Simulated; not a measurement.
YOBr: results and run times by method

The system is a crystal of composition YOBr. A run at the HSE06 level (6 atoms, 4×4×4 k mesh) needed 1.7 min, on 4 threads of an Arm Neoverse V1. Every run below took under five minutes.

Cell: 6 atoms, space group R-3m, edges of 10.134 Å, angles of 21.7°, 20.80 Å³ per atom. Single points with forces, stress and bands on a path, computed with an electronic-structure code. Settings: no spin polarisation. Each run used 4 threads of an Arm Neoverse V1.

Method  Basis        k mesh  Gap (eV)  Pressure (GPa)  Largest force (eV/Å)  Wall time  Notes
PBE     PAW, 420 eV  8×8×8   3.74      2.2             0.047                 6.2 s
r²SCAN  PAW, 500 eV  8×8×8   4.17      1.0             0.009                 10 s
HF      PAW, 420 eV  4×4×4   12.11     5.8             0.236                 1.9 min
HSE06   PAW, 420 eV  4×4×4   5.23      0.5             0.102                 1.7 min    also fields on a grid
PBE0    PAW, 420 eV  4×4×4   5.97      0.5             0.093                 1.7 min

On like hardware and at like settings, PBE0 took about 0.87 times as long as HF. A ratio under one can come from fewer iterations or a quieter host. No ratio to HF is drawn for HSE06, since the runs differ in settings.

Starting cell: 6 atoms, space group R-3m, edges of 10.141 Å, angles of 21.7°, 20.82 Å³ per atom. Relaxations of cell and atoms, run with an electronic-structure code. Settings: an 8×8×8 k mesh; no spin polarisation. Hardware for each run: 4 threads of an Arm Neoverse V1.

Method        Basis        Relaxed volume (Å³/atom)  Gap (eV)  Wall time
PBE-D4        PAW, 420 eV  20.87                     3.70      15 s
r²SCAN+rVV10  PAW, 500 eV  20.80                     4.13      52 s

No cost ratio is given, since the runs differ in settings.

The HSE06 run was launched with:
    dft run input.yaml --threads 4 --pin off --max-ram 5529MiB --backend cpu --events-out ev --progress --plain --runs-dir out

Each time is the wall time of a single run on a host shared with other jobs, which makes it rough. The program was a development build of December 2026, and later builds may differ in speed. Gaps are read on the k mesh, which can miss the band edges. Results belong to these settings; their convergence is not shown here.
